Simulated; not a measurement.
TlBr3 at 2 levels of theory: results, times and hardware

The system is a crystal of composition TlBr3. A run at the r²SCAN level (4 atoms, 6×6×6 k mesh) finished in 38 s, on 1 thread of an Arm Neoverse V1.

Cell: 4 atoms, space group Imm2, edges of 6.594 Å, angles of 131.8°, 98.5° and 100.7°, 48.78 Å³ per atom. Single points with forces and stress, run with an electronic-structure code. Settings: a 6×6×6 k mesh; no spin polarisation. Hardware for each run: 1 thread of an Arm Neoverse V1.

Method  Basis        Gap (eV)  Pressure (GPa)  Largest force (eV/Å)  Wall time  Notes
PBE     PAW, 420 eV  1.21      0.0             0.003                 2.3 min    also bands on a path, DOS, Bader charges, populations and fields on a grid
r²SCAN  PAW, 500 eV  1.45      −0.5            0.077                 38 s

No ratio is drawn from the two times, since the runs differ in settings.

The r²SCAN run was launched with:
    dft run input.yaml --threads 1 --pin off --max-ram 2560MiB --backend cpu --events-out ev --progress --plain --runs-dir out

Each time is the wall time of a single run on a host shared with other jobs, which makes it rough. The program was a development build of December 2026, and later builds may differ in speed. Gaps are read on the k mesh, which can miss the band edges. The results hold for the settings shown, and need not be converged.
